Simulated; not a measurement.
# The cost of calculations on CH4FGaOSi

CH4FGaOSi has 9 atoms, and is taken here as neutral and with spin multiplicity 1. A run at the CCSD(T)/def2-TZVPP level (239 basis functions) finished in 3.0 min, on 4 threads of an Arm Neoverse V1. Every run below took under five minutes.

Neighbour distances include: Ga–O 1.82 Å, Si–F 1.61 Å, Si–C 1.87 Å, C–O 1.40 Å. Single points, run with an electronic-structure code. Each one ran with 4 threads of an Arm Neoverse V1.

| Method | Basis | Energy (hartree) | Correlation energy (hartree) | HOMO–LUMO gap (eV) | Dipole (D) | Wall time | Notes |
| --- | --- | --- | --- | --- | --- | --- | --- |
| PBE-D4 | def2-TZVPP (239 functions) | −2429.45100 | – | 4.02 | 0.83 | 3.1 s | also forces |
| r²SCAN-D4 | def2-TZVPP (239 functions) | −2429.97356 | – | 4.45 | 0.91 | 5.5 s | also forces |
| B3LYP-D4 | def2-TZVPP (239 functions) | −2430.20626 | – | 5.53 | 0.78 | 5.5 s | also forces |
| PBE0-D4 | def2-TZVPP (239 functions) | −2429.51711 | – | 5.93 | – | 3.5 s |  |
| ωB97X-V | def2-TZVPP (239 functions) | −2429.81674 | – | 10.06 | – | 8.5 s |  |
| B2PLYP | def2-TZVPP (239 functions) | −2429.49505 | – | – | – | 6.0 s | 17 frozen orbitals |
| MP2 | def2-QZVPP (450 functions) | −2428.22424 | −1.29171 | – | – | 24 s | 17 frozen orbitals |
| CCSD(T) | def2-TZVPP (239 functions) | −2427.91230 | −1.03947 | – | – | 3.0 min | 17 frozen orbitals |

On like hardware and at like settings, r²SCAN-D4/def2-TZVPP took about 1.8 times as long as PBE-D4/def2-TZVPP, and B3LYP-D4/def2-TZVPP about 1.8 times. No ratio to PBE-D4/def2-TZVPP is drawn for the other higher levels, since the runs differ in settings.

The CCSD(T)/def2-TZVPP run was launched with `dft run in.yaml --threads 4 --pin off --events-out ev --progress --plain --max-ram 10444MiB`.

Each time is the wall time of a single run on a host shared with other jobs, which makes it rough. The program was a development build of December 2026, and later builds may differ in speed. Unless noted, its times include a search for a lower state from other starts. Results belong to these settings; their convergence is not shown here.
